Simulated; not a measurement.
How long does RPA@PBE take for CrPb12?

CrPb12 has 13 atoms, and is taken here as neutral and with spin multiplicity 1. A run at the RPA@PBE/def2-SVP level (343 basis functions) needed 36 s, on one NVIDIA H100 GPU and 2 threads of an AMD EPYC 7R13 (Zen 3), building on an earlier run. Every run below took under a minute.

Neighbour distances: Pb–Pb 3.09 to 3.64 Å, Cr–Pb 2.73 to 3.13 Å. Single points, run with an electronic-structure code. Settings: no search from other starts; core potential; started from an earlier run. Each run used one NVIDIA H100 GPU and 2 threads of an AMD EPYC 7R13 (Zen 3).

Method     Basis                      Energy (hartree)  Correlation energy (hartree)  HOMO–LUMO gap (eV)  Wall time  Notes
PBE-D4     def2-SVP (343 functions)   −3359.56158       –                             0.19                3.6 s
r²SCAN-D4  def2-TZVP (645 functions)  −3360.58097       –                             0.50                7.0 s      density fitting
PBE0-D4    def2-SVP (343 functions)   −3359.10445       –                             1.45                8.5 s
MP2        def2-SVP (343 functions)   −3347.07811       −1.76908                      –                   40 s       53 frozen orbitals
RPA@PBE    def2-SVP (343 functions)   −3347.68182       −2.80042                      –                   36 s       53 frozen orbitals

No ratio to PBE-D4/def2-SVP is drawn for the higher levels, because of different settings or a start from an earlier run.

The RPA@PBE/def2-SVP run was launched with:
    dft run in.yaml --threads 2 --pin off --events-out ev --progress --plain --max-ram 22528MiB --backend cuda --devices 0, --max-vram 18GiB

Times are wall-clock times, each measured once on a host shared with other jobs, which makes it rough. Other jobs may have used the GPU too. The times of the program are those of a development build of December 2026. The results hold for the settings shown, and need not be converged.
